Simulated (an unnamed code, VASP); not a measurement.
# Timings for InO2: PBE and r²SCAN

The system is a crystal of composition InO2. A run at the r²SCAN level (3 atoms, 11×11×11 k mesh) finished in 3.5 min in VASP, with 1 MPI rank on an Intel Xeon Platinum 8259CL (Cascade Lake).

Cell: 3 atoms, space group Fm-3m, edges of 3.771 Å, angles of 60°, 12.64 Å³ per atom. Single points, computed with VASP 6.6.1. Settings: plane waves to 520 eV with PAW (In_d, O); no spin polarisation.
- PBE (36×36×36 mesh): 7.8 min with 1 MPI rank on an Intel Xeon; no gap, pressure −5.2 GPa
- r²SCAN (11×11×11 mesh): 3.5 min with 1 MPI rank on an Intel Xeon Platinum 8259CL (Cascade Lake); no gap, pressure −10.8 GPa

No cost ratio is given, since the runs differ in hardware and settings. The time of r²SCAN includes a first step with PBE, which took 51 s.

Starting cell: 3 atoms, space group Fm-3m, edges of 3.681 Å, angles of 60°, 11.76 Å³ per atom. Relaxation of cell and atoms, computed with the unnamed code. Further output: populations. Settings: plane waves to 500 eV with PAW; a 16×16×16 k mesh; spin-polarised; r²SCAN. Result: relaxed volume 11.75 Å³/atom, no gap, net moment 1.00 μB.

Each step of the r²SCAN (VASP) run was launched with `mpirun -np 1 vasp_std > vasp.out`.

Times are wall-clock times, each measured once on a host shared with other jobs, which makes it rough. Some runs may not have reached the lowest state. The results hold for the settings shown, and need not be converged.
